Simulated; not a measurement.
# What PBE and CCSD(T) cost for Ge4Te

Ge4Te has 5 atoms, and is taken here as neutral and with spin multiplicity 1. A run at the CCSD(T)/def2-SVP level (154 basis functions) finished in 47 s, on 4 threads of an Arm Neoverse V2, building on an earlier run. Every run below took under a minute.

Neighbour distances: Ge–Te 2.74 to 2.79 Å, Ge–Ge 2.52 to 2.77 Å. Single points, computed with an electronic-structure code. Settings: no search from other starts; core potential. Hardware for each run: 4 threads of an Arm Neoverse V2.

| Method | Basis | Energy (hartree) | Correlation energy (hartree) | HOMO–LUMO gap (eV) | Dipole (D) | Wall time | Notes |
| --- | --- | --- | --- | --- | --- | --- | --- |
| PBE-D4 | def2-TZVP (242 functions) | −8574.95501 | – | 2.18 | 0.29 | 4.6 s | started from an earlier run; also forces |
| r²SCAN-D4 | def2-TZVP (242 functions) | −8576.25388 | – | 2.39 | – | 9.5 s | started from an earlier run |
| BHLYP-D4 | def2-TZVP (242 functions) | −8576.04339 | – | 5.03 | – | 12 s | started from an earlier run |
| CAM-B3LYP-D4 | def2-TZVP (242 functions) | −8576.63209 | – | 5.54 | – | 11 s | started from an earlier run |
| PBE0-D4 | def2-TZVP (242 functions) | −8575.16291 | – | 3.60 | – | 12 s | started from an earlier run |
| B2GP-PLYP | def2-mTZVPP (180 functions) | −8573.75340 | – | – | – | 8.5 s | 40 frozen orbitals |
| MP2 | def2-TZVP (242 functions) | −8569.99874 | −1.44326 | – | – | 9.5 s | 40 frozen orbitals; started from an earlier run |
| RPA@PBE | def2-TZVP (242 functions) | −8570.41767 | −1.96521 | – | – | 10 s | 40 frozen orbitals; started from an earlier run |
| CCSD(T) | def2-SVP (154 functions) | −8568.50737 | −1.02214 | – | – | 47 s | 40 frozen orbitals; started from an earlier run |

No ratio to PBE-D4/def2-TZVP is drawn for the higher levels, since the runs differ in settings.

The CCSD(T)/def2-SVP run was launched with `dft run in.yaml --threads 4 --pin off --events-out ev --progress --plain --max-ram 4787MiB`.

Times are wall-clock times, each measured once on a host shared with other jobs, which makes it rough. The program was a development build of December 2026, and later builds may differ in speed. The results hold for the settings shown, and need not be converged.
